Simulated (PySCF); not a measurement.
# CBeF3I at 2 levels of theory: results, times and hardware

CBeF3I has 6 atoms, and is taken here with a charge of +2 and with spin multiplicity 1. A run at the HSE06/def2-SV(P) level (91 basis functions) needed 4.9 s in PySCF, on 1 thread of an Arm Neoverse V1. Every run below took under ten seconds.

Neighbour distances: Be–I 2.09 Å, C–F 1.23 Å. No bond of normal length joins CF3 and BeI, which come within 102.65 Å. Single points, computed with PySCF 2.14.0 (with in-house routines). Settings: density fitting; core potential. Each one ran with 1 thread of an Arm Neoverse V1.

| Method | Basis | Energy (hartree) | HOMO–LUMO gap (eV) | Wall time |
| --- | --- | --- | --- | --- |
| HSE06 | def2-SV(P) (91 functions) | −648.77818 | 2.54 | 4.9 s |
| ωB97X-D3(BJ) | def2-TZVP (193 functions) | −649.64949 | 7.95 | 9.2 s |

No cost ratio is given, since the runs differ in settings.

Each time is the wall time of a single run on a host shared with other jobs, which makes it rough. The results hold for the settings shown, and need not be converged.
